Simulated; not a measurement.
# BeOs2Si: results and run times by method

The system is a crystal of composition BeOs2Si. A relaxation of cell and atoms at the r²SCAN level (4 atoms, 14×14×14 k mesh) needed 67 s, on 1 thread of an Arm Neoverse V1. Every run below took under five minutes.

Starting cell: 4 atoms, space group Fm-3m, edges of 4.078 Å, angles of 60°, 11.98 Å³ per atom. Relaxations of cell and atoms, run with an electronic-structure code. Settings: a 14×14×14 k mesh; no spin polarisation. Each run used 1 thread of an Arm Neoverse V1.

| Method | Basis | Relaxed volume (Å³/atom) | Gap (eV) | Wall time |
| --- | --- | --- | --- | --- |
| PBE | PAW, 420 eV | 11.97 | none | 21 s |
| r²SCAN | PAW, 500 eV | 11.76 | none | 67 s |

No cost ratio is given, since the runs differ in settings.

The r²SCAN run was launched with `dft run input.yaml --threads 1 --pin off --max-ram 2560MiB --backend cpu --events-out ev --progress --plain --runs-dir out`.

Each time is the wall time of a single run on a shared host, where other jobs can slow it. The program was a development build of December 2026, and later builds may differ in speed. Results belong to these settings; their convergence is not shown here.
